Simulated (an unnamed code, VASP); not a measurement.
# FeSe2: results and run times by method

The system is a crystal of composition FeSe2. A run at the HSE06 level (6 atoms, 4×4×4 k mesh) needed 2.7 min in the unnamed code, on 4 threads of an Arm Neoverse V1.

Cell: 6 atoms, space group Pnnm, edges of 4.783, 5.759 and 3.583 Å, angles of 90°, 16.45 Å³ per atom. Single points with forces, stress and bands on a path, computed with the unnamed code. Settings: no spin polarisation.

| Method | Basis | k mesh | Gap (eV) | Pressure (GPa) | Largest force (eV/Å) | Wall time | Hardware | Notes |
| --- | --- | --- | --- | --- | --- | --- | --- | --- |
| PBE | PAW, 420 eV | 6×4×8 | 0.36 | 1.4 | 0.287 | 6.4 s | 4 threads, Arm Neoverse V1 |  |
| r²SCAN | PAW, 500 eV | 6×4×8 | 0.81 | 0.0 | 0.004 | 18 s | 4 threads, Arm Neoverse V1 |  |
| HSE06 | PAW, 420 eV | 4×4×4 | 1.79 | −0.5 | 0.780 | 2.7 min | 4 threads, Arm Neoverse V1 | also fields on a grid |
| HSE06 | PAW, 420 eV | 4×4×4 | 1.79 | −0.5 | 0.780 | 1.9 min | 1 × NVIDIA H100 + 2 threads, AMD EPYC 7R13 (Zen 3) | also fields on a grid |
| PBE0 | PAW, 420 eV | 4×4×4 | 2.49 | −0.4 | 0.829 | 2.6 min | 4 threads, Arm Neoverse V1 | also fields on a grid |

No ratio to PBE is drawn for the higher levels, since the runs differ in hardware or settings.

Starting cell: 6 atoms, space group Pnnm, edges of 4.780, 5.756 and 3.581 Å, angles of 90°, 16.42 Å³ per atom. Relaxation of cell and atoms, run with VASP 6.6.1. Settings: plane waves to 660 eV with PAW (Fe, Se); an 8×6×10 k mesh; no spin polarisation. r²SCAN result: relaxed volume 16.45 Å³/atom, gap 0.76 eV.

The HSE06 (CPU) run was launched with `dft run input.yaml --threads 4 --pin off --max-ram 4608MiB --backend cpu --events-out ev --progress --plain --runs-dir out`.

Times are wall-clock times, each measured once on a shared host, where other jobs can slow it. Other jobs may have used the GPU too. The times of the unnamed code are those of a development build of December 2026. Gaps are read on the k mesh, which can miss the band edges. Results belong to these settings; their convergence is not shown here.
